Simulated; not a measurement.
# What PBE and RPA@PBE cost for W2

W2 has 2 atoms, and is taken here with a charge of +1 and with spin multiplicity 4, which need not be its ground state. A run at the RPA@PBE/def2-SVP level (64 basis functions) took 21 s, on 1 thread of an AMD EPYC 7R13 (Zen 3). Every run below took under five minutes.

Neighbour distances: W–W 2.15 Å. Single points, computed with an electronic-structure code. Settings: def2-SVP (64 functions); unrestricted; core potential. Each run used 1 thread of an AMD EPYC 7R13 (Zen 3).

| Method | Energy (hartree) | Correlation energy (hartree) | Wall time | Notes |
| --- | --- | --- | --- | --- |
| PBE | −133.81394 | – | 21 s |  |
| r²SCAN | −133.78189 | – | 48 s |  |
| HF | −132.36396 | – | 9.0 s |  |
| B3LYP | −133.76157 | – | 13 s |  |
| PBE0 | −133.68428 | – | 31 s |  |
| ωB97M-V | −133.49670 | – | 58 s |  |
| B2PLYP | −133.31678 | – | 84 s | 8 frozen orbitals |
| RPA@PBE | −132.78354 | −0.53348 | 21 s | 8 frozen orbitals |

No ratio to PBE is drawn for the higher levels, because of searches for a lower state. ⟨S²⟩ of the unrestricted determinant reaches 5.61, against 3.75 for a pure spin state.

The RPA@PBE run was launched with `dft run in.yaml --threads 1 --pin off --events-out ev --progress --plain --max-ram 4096MiB --backend cpu`.

Each time is the wall time of a single run on a shared host, where other jobs can slow it. The times of the program are those of a development build of December 2026. Unless noted, its times include a search for a lower state from other starts. Results belong to these settings; their convergence is not shown here.
